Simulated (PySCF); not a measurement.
# Timings for C6H8ClFO: PBE and PBE0

C6H8ClFO (SMILES CC(Cl)C1C(=O)CC1F) has 17 atoms, and is taken here as neutral and with spin multiplicity 1. An NMR calculation at the PBE0/pcSseg-1 level (200 basis functions) took 30 s in PySCF, on 1 thread of an AMD EPYC 7B13 (Zen 3). Every run below took under a minute.

Neighbour distances include: C–Cl 1.80 Å, C–F 1.37 Å, C–O 1.19 Å, C–C 1.51 to 1.54 Å. NMR calculations, run with PySCF 2.14.0 (with in-house routines). Settings: density fitting.

| Method | Basis | Mean C shielding (ppm) | Mean H shielding (ppm) | HOMO–LUMO gap (eV) | Wall time | Hardware |
| --- | --- | --- | --- | --- | --- | --- |
| PBE | IGLO-II (259 functions) | 98.8 | 28.97 | 3.70 | 58 s | 1 thread, Arm Neoverse V1 |
| PBE0 | pcSseg-1 (200 functions) | 102.6 | 28.67 | 6.33 | 30 s | 1 thread, AMD EPYC 7B13 (Zen 3) |

No ratio is drawn from the two times, since the runs differ in hardware and settings.

Times are wall-clock times, each measured once on a host shared with other jobs, which makes it rough. Results belong to these settings; their convergence is not shown here.
